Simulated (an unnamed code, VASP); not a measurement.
# The cost of calculations on Be2PtAs2

The system is a crystal of composition Be2PtAs2. A relaxation of cell and atoms at the r²SCAN+rVV10 level (10 atoms, 8×8×4 k mesh) needed 85 s in the unnamed code, on 4 threads of an AMD EPYC 9R45 (Zen 5).

Starting cell: 10 atoms, space group C2/m, edges of 5.700, 5.700 and 8.025 Å, angles of 107.9°, 107.9° and 35.9°, 14.45 Å³ per atom. Relaxation of cell and atoms, run with the unnamed code. Further output: fields on a grid. Settings: plane waves to 500 eV with PAW; an 8×8×4 k mesh; no spin polarisation. r²SCAN+rVV10 took 85 s on 4 threads of an AMD EPYC 9R45 (Zen 5). Result: relaxed volume 14.70 Å³/atom, no gap.

The cell is the same as at the start above. Single point with forces, stress and fields on a grid, run with VASP 6.6.1. Settings: plane waves to 600 eV with PAW (As, Be, Pt); a 6×6×4 k mesh; no spin polarisation; PBEsol. Result: no gap, pressure 0.3 GPa, largest force 0.019 eV/Å.

A busy host probably lengthened the run of PBEsol.

The r²SCAN+rVV10 run was launched with `dft run input.yaml --threads 4 --pin off --max-ram 4608MiB --backend cpu --events-out ev --progress --plain --runs-dir out`.

Times are wall-clock times, each measured once on a host shared with other jobs, which makes it rough. The times of the unnamed code are those of a development build of December 2026. The results hold for the settings shown, and need not be converged.
